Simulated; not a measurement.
# C8H16 at 2 levels of theory: results, times and hardware

C8H16 has 24 atoms, and is taken here with a charge of −1 and with spin multiplicity 2. A run at the B2PLYP/def2-TZVPP level (472 basis functions) needed 27 s, on one NVIDIA H100 GPU and 5 threads of an AMD EPYC 7R13 (Zen 3).

Neighbour distances: C–C 1.33 to 1.53 Å, C–H 1.09 to 1.10 Å. Single point with forces, computed with an electronic-structure code. Settings: pcseg-2 (464 functions); unrestricted; no search from other starts. r²SCANh took 25 s on one NVIDIA H100 GPU and 5 threads of an AMD EPYC 7R13 (Zen 3). Result: energy −314.31313 hartree.

A busy host probably lengthened the run of r²SCANh.

Another geometry was used too. Neighbour distances: C–C 1.49 to 1.72 Å, C–H 1.22 to 1.23 Å. The geometry need not be a minimum. Single point, run with an electronic-structure code. Settings: def2-TZVPP (472 functions); unrestricted. B2PLYP (8 frozen orbitals) took 27 s on one NVIDIA H100 GPU and 5 threads of an AMD EPYC 7R13 (Zen 3). Result: energy −313.98901 hartree.

A busy host probably lengthened the run of B2PLYP.

The B2PLYP/def2-TZVPP run was launched with `dft run in.yaml --threads 5 --pin off --events-out ev --progress --plain --max-ram 66560MiB --backend cuda --devices 0, --max-vram 37GiB`.

Times are wall-clock times, each measured once on a shared host, where other jobs can slow it. Other jobs may have used the GPU too. The program was a development build of December 2026, and later builds may differ in speed. Unless noted, its times include a search for a lower state from other starts. Results belong to these settings; their convergence is not shown here.
